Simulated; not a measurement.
# What PBE and HSE06 cost for NaB64N64

The system is a supercell of composition NaB64N64 with a charge of −1 per cell. A run at the HSE06 level (129 atoms, 1×1×1 shifted k mesh) took 79 s, on one NVIDIA H100 GPU and 4 threads of an AMD EPYC 7R13 (Zen 3), building on an earlier run. Every run below took under five minutes.

Cell: 129 atoms, edges of 9.953, 9.953 and 12.991 Å, angles of 90°, 90° and 120°, 8.64 Å³ per atom. Single points with forces, computed with an electronic-structure code. Settings: spin-polarised; total moment held. Each run used one NVIDIA H100 GPU and 4 threads of an AMD EPYC 7R13 (Zen 3).

| Method | Basis | k mesh | Gap (eV) | Largest force (eV/Å) | Net moment (μB) | Wall time | Notes |
| --- | --- | --- | --- | --- | --- | --- | --- |
| PBE | PAW (an earlier set), 420 eV | 2×2×2 shifted | none | 0.121 | 2.00 | 37 s | started from an earlier run; also populations, field gradients and analysis of states |
| r²SCAN | PAW (an earlier set), 500 eV | 1×1×1 shifted | none | 0.051 | 2.00 | 7.1 s |  |
| HSE06 | PAW (an earlier set), 420 eV | 1×1×1 shifted | none | 0.074 | 2.00 | 79 s | started from an earlier run; also populations, field gradients and analysis of states |

No ratio to PBE is drawn for r²SCAN or HSE06, since the runs differ in settings. At one k point in this cell, the results of HSE06 may be off.

Each time is the wall time of a single run on a host shared with other jobs, which makes it rough. Other jobs may have used the GPU too. The program was a development build of December 2026, and later builds may differ in speed. With spin, its times can include a search for a lower state. The 1×1×1 mesh is coarse, and a denser one would cost more. Results belong to these settings; their convergence is not shown here.
